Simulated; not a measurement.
# Timings for CHCl2F2Si: HF and r²SCAN

CHCl2F2Si (SMILES FC(Cl)[Si+](F)Cl) has 7 atoms, and is taken here with a charge of +1 and with spin multiplicity 1. A run at the r²SCAN-D4/def2-SVP level (101 basis functions) took 4.2 s, on 1 thread of an Arm Neoverse V2. Every run below took under ten seconds.

Neighbour distances include: Si–Cl 1.91 Å, C–Cl 1.85 Å, Si–F 1.58 Å, Si–C 1.90 Å. Single points, run with an electronic-structure code. Hardware for each run: 1 thread of an Arm Neoverse V2.

| Method | Basis | Energy (hartree) | HOMO–LUMO gap (eV) | Wall time | Notes |
| --- | --- | --- | --- | --- | --- |
| r²SCAN-D4 | def2-SVP (101 functions) | −1447.28408 | 4.67 | 4.2 s | no search from other starts |
| HF | STO-3G (43 functions) | −1428.61942 | – | 0.36 s |  |

No ratio is drawn from the two times, since the runs differ in settings.

The r²SCAN-D4/def2-SVP run was launched with `dft run input.yaml --threads 1 --pin off --max-ram 2610MiB --events-out events.jsonl --progress --plain --runs-dir runs`.

Each time is the wall time of a single run on a host shared with other jobs, which makes it rough. The times of the program are those of a development build of December 2026. Unless noted, its times include a search for a lower state from other starts. Results belong to these settings; their convergence is not shown here.
